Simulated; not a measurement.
# How long does BHLYP take for GaH4O3Br?

GaH4O3Br has 9 atoms, and is taken here as neutral and with spin multiplicity 1. A geometry optimisation at the BHLYP-D4/def2-SVP level (126 basis functions) finished in 33 s, on 4 threads of an Arm Neoverse N1.

Neighbour distances at the start: Ga–O 1.75 to 1.84 Å, Br–H 1.47 Å, O–H 0.95 to 0.96 Å. No bond of normal length joins GaH3O3 and HBr, which come within 2.26 Å. Geometry optimisation, run with an electronic-structure code. Settings: def2-SVP (126 functions). BHLYP-D4 took 33 s on 4 threads of an Arm Neoverse N1. Result: energy −4726.30356 hartree, dipole 1.32 D.

Neighbour distances at the start: Ga–O 1.79 to 1.80 Å, Br–H 1.51 Å, O–H 0.97 to 0.98 Å. No bond of normal length joins GaH3O3 and HBr, which come within 2.20 Å. Geometry optimisation, computed with an electronic-structure code. Settings: def2-SVP (126 functions). PBE-D4 took 32 s on 4 threads of an Arm Neoverse V2. Result: energy −4725.58080 hartree, dipole 3.29 D.

The BHLYP-D4 run was launched with `dft run input.yaml --threads 4 --pin off --max-ram 5120MiB --backend cpu --events-out ev --progress --plain --runs-dir out`.

Times are wall-clock times, each measured once on a shared host, where other jobs can slow it. The times of the program are those of a development build of December 2026. Unless noted, its times include a search for a lower state from other starts. Results belong to these settings; their convergence is not shown here.
